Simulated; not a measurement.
# The cost of calculations on CH8FNO2Si2

CH8FNO2Si2 (SMILES CO[SiH2]N[SiH](O)F) has 15 atoms, and is taken here as neutral and with spin multiplicity 1. A run at the MP2/def2-QZVPP level (665 basis functions) needed 49 s, on one NVIDIA H100 GPU and 2 threads of an AMD EPYC 7R13 (Zen 3). Every run below took under a minute.

Neighbour distances include: Si–F 1.59 Å, Si–O 1.62 to 1.66 Å, Si–N 1.71 to 1.72 Å, C–O 1.41 Å. Single points, computed with an electronic-structure code. Each run used one NVIDIA H100 GPU and 2 threads of an AMD EPYC 7R13 (Zen 3).

| Method | Basis | Energy (hartree) | Correlation energy (hartree) | HOMO–LUMO gap (eV) | Dipole (D) | Wall time | Notes |
| --- | --- | --- | --- | --- | --- | --- | --- |
| PBE-D4 | def2-TZVPP (351 functions) | −926.66901 | – | 6.22 | 3.46 | 7.0 s | also forces |
| r²SCAN-D4 | def2-TZVPP (351 functions) | −927.12983 | – | 7.00 | 3.52 | 26 s | also forces |
| B3LYP-D4 | def2-TZVPP (351 functions) | −927.41503 | – | 8.01 | 3.62 | 19 s | also forces |
| PBE0-D4 | def2-TZVPP (351 functions) | −926.73970 | – | 8.50 | – | 25 s |  |
| ωB97M-V | def2-TZVPP (351 functions) | −927.19621 | – | 12.44 | 3.60 | 43 s | also forces |
| B2PLYP | def2-TZVPP (351 functions) | −926.88198 | – | – | – | 12 s | 15 frozen orbitals |
| MP2 | def2-TZVPP (351 functions) | −925.77174 | −1.34932 | – | – | 25 s | 15 frozen orbitals |
| MP2 | def2-QZVPP (665 functions) | −925.91710 | −1.45837 | – | – | 49 s | 15 frozen orbitals |

No ratio to PBE-D4/def2-TZVPP is drawn for the higher levels, because of different settings or a GPU on a shared host.

The MP2/def2-QZVPP run was launched with `dft run in.yaml --threads 2 --pin off --events-out ev --progress --plain --max-ram 32768MiB --backend cuda --devices 0, --max-vram 18GiB`.

Each time is the wall time of a single run on a shared host, where other jobs can slow it. Other jobs may have used the GPU too. The program was a development build of December 2026, and later builds may differ in speed. Unless noted, its times include a search for a lower state from other starts. Results belong to these settings; their convergence is not shown here.
